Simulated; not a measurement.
# C5H4O: results and run times by method

C5H4O (SMILES C#CC(=C)C=O) has 10 atoms, and is taken here as neutral and with spin multiplicity 1. A run at the CCSD(T)/def2-SVP level (104 basis functions) finished in 16 s, on 2 threads of an Intel Xeon at 2.7 GHz.

Neighbour distances: C–O 1.20 Å, C–C 1.21 to 1.50 Å, C–H 1.07 to 1.12 Å. Single points, computed with an electronic-structure code. Hardware for each run: 2 threads of an Intel Xeon at 2.7 GHz.

| Method | Basis | Energy (hartree) | Correlation energy (hartree) | Wall time | Notes |
| --- | --- | --- | --- | --- | --- |
| MP2 | def2-TZVPP (242 functions) | −267.53296 | −0.99710 | 13 s | 6 frozen orbitals |
| CCSD(T) | def2-SVP (104 functions) | −267.11767 | −0.88743 | 16 s | 6 frozen orbitals |

No ratio is drawn from the two times, since the runs differ in settings.

Another geometry was used too. Neighbour distances: C–O 1.20 Å, C–C 1.20 to 1.48 Å, C–H 1.05 to 1.11 Å. Single point, computed with an electronic-structure code. Settings: def2-SVP (104 functions); no search from other starts. r²SCAN-D4 took 2.4 s on 2 threads of an Intel Xeon at 2.7 GHz. Result: energy −267.69711 hartree, HOMO–LUMO gap 3.26 eV.

The CCSD(T)/def2-SVP run was launched with `dft run input.yaml --threads 2 --pin off --max-ram 5220MiB --events-out events.jsonl --progress --plain --runs-dir runs`.

Each time is the wall time of a single run on a shared host, where other jobs can slow it. The program was a development build of December 2026, and later builds may differ in speed. Unless noted, its times include a search for a lower state from other starts. Results belong to these settings; their convergence is not shown here.
